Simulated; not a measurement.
# The cost of calculations on C2H10OSi2

C2H10OSi2 (SMILES C[SiH2]C[SiH2]O) has 15 atoms, and is taken here as neutral and with spin multiplicity 1. A run at the CCSD(T)/def2-TZVPP level (317 basis functions) finished in 4.2 s, on one NVIDIA H100 GPU and 2 threads of an AMD EPYC 7R13 (Zen 3). Every run below took under ten seconds.

Neighbour distances include: Si–O 1.65 Å, Si–C 1.86 to 1.88 Å, Si–H 1.48 to 1.49 Å, O–H 0.96 Å. Single points, run with an electronic-structure code. Each one ran with one NVIDIA H100 GPU and 2 threads of an AMD EPYC 7R13 (Zen 3).

| Method | Basis | Energy (hartree) | Correlation energy (hartree) | HOMO–LUMO gap (eV) | Dipole (D) | Wall time | Notes |
| --- | --- | --- | --- | --- | --- | --- | --- |
| PBE-D4 | def2-TZVPP (317 functions) | −736.09221 | – | 6.20 | 1.93 | 1.8 s | also forces |
| r²SCAN-D4 | def2-TZVPP (317 functions) | −736.45230 | – | 7.00 | 1.97 | 2.3 s | also forces |
| PBE0-D4 | def2-TZVPP (317 functions) | −736.17174 | – | 8.44 | – | 1.7 s |  |
| ωB97M-V | def2-TZVPP (317 functions) | −736.46661 | – | 12.26 | 1.97 | 3.4 s | also forces |
| ωB97X-V | def2-TZVPP (317 functions) | −736.45440 | – | 12.77 | – | 2.5 s |  |
| B2PLYP | def2-TZVPP (317 functions) | −736.21946 | – | – | – | 2.2 s | 13 frozen orbitals |
| MP2 | def2-QZVPP (611 functions) | −735.38525 | −0.91212 | – | – | 3.4 s | 13 frozen orbitals |
| CCSD(T) | def2-TZVPP (317 functions) | −735.39257 | −0.94549 | – | – | 4.2 s | 13 frozen orbitals |

No ratio to PBE-D4/def2-TZVPP is drawn for the higher levels, because of different settings or a GPU on a shared host.

The CCSD(T)/def2-TZVPP run was launched with `dft run in.yaml --threads 2 --pin off --events-out ev --progress --plain --max-ram 22528MiB --backend cuda --devices 0, --max-vram 18GiB`.

Times are wall-clock times, each measured once on a host shared with other jobs, which makes it rough. Other jobs may have used the GPU too. The times of the program are those of a development build of December 2026. Unless noted, its times include a search for a lower state from other starts. Results belong to these settings; their convergence is not shown here.
